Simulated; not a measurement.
# Timings for TiTlF3: PBE and r²SCAN

The system is a crystal of composition TiTlF3. A run at the r²SCAN level (10 atoms, 12×12×2 k mesh) finished in 62 s, on 1 thread of an Arm Neoverse V2.

Cell: 10 atoms, space group P6_3/mmc, edges of 3.569, 3.569 and 17.716 Å, angles of 90°, 90° and 120°, 19.55 Å³ per atom. Single points with forces and stress, run with an electronic-structure code. Settings: no spin polarisation. Each run used 1 thread of an Arm Neoverse V2.

| Method | Basis | k mesh | Gap (eV) | Pressure (GPa) | Largest force (eV/Å) | Wall time |
| --- | --- | --- | --- | --- | --- | --- |
| PBE | PAW, 420 eV | 6×6×2 | none | 0.3 | 0.031 | 8.6 s |
| r²SCAN | PAW, 500 eV | 12×12×2 | none | −2.3 | 0.194 | 62 s |

No ratio is drawn from the two times, since the runs differ in settings.

The r²SCAN run was launched with `dft run input.yaml --threads 1 --pin off --max-ram 2560MiB --backend cpu --events-out ev --progress --plain --runs-dir out`.

Times are wall-clock times, each measured once on a host shared with other jobs, which makes it rough. The program was a development build of December 2026, and later builds may differ in speed. Results belong to these settings; their convergence is not shown here.
